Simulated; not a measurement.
# CH2SSe: results and run times by method

CH2SSe (SMILES C=[Se]=S) has 5 atoms, and is taken here as neutral and with spin multiplicity 1. A run at the r²SCAN-D4/def2-SVP level (74 basis functions) took 0.90 s, on 1 thread of an Intel Xeon 6975P-C (Granite Rapids). Every run below took under ten seconds.

Neighbour distances: Se–S 2.04 Å, C–Se 1.77 Å, C–H 1.07 to 1.08 Å. Single points, run with an electronic-structure code. Each one ran with 1 thread of an Intel Xeon 6975P-C (Granite Rapids).

| Method | Basis | Energy (hartree) | Wall time | Notes |
| --- | --- | --- | --- | --- |
| r²SCAN-D4 | def2-SVP (74 functions) | −2838.50232 | 0.90 s | no search from other starts |
| HF | STO-3G (34 functions) | −2805.14654 | 0.16 s |  |

No cost ratio is given, since the runs differ in settings.

The r²SCAN-D4/def2-SVP run was launched with `dft run input.yaml --threads 1 --pin off --max-ram 2610MiB --events-out events.jsonl --progress --plain --runs-dir runs`.

Times are wall-clock times, each measured once on a host shared with other jobs, which makes it rough. The program was a development build of December 2026, and later builds may differ in speed. Unless noted, its times include a search for a lower state from other starts. The results hold for the settings shown, and need not be converged.
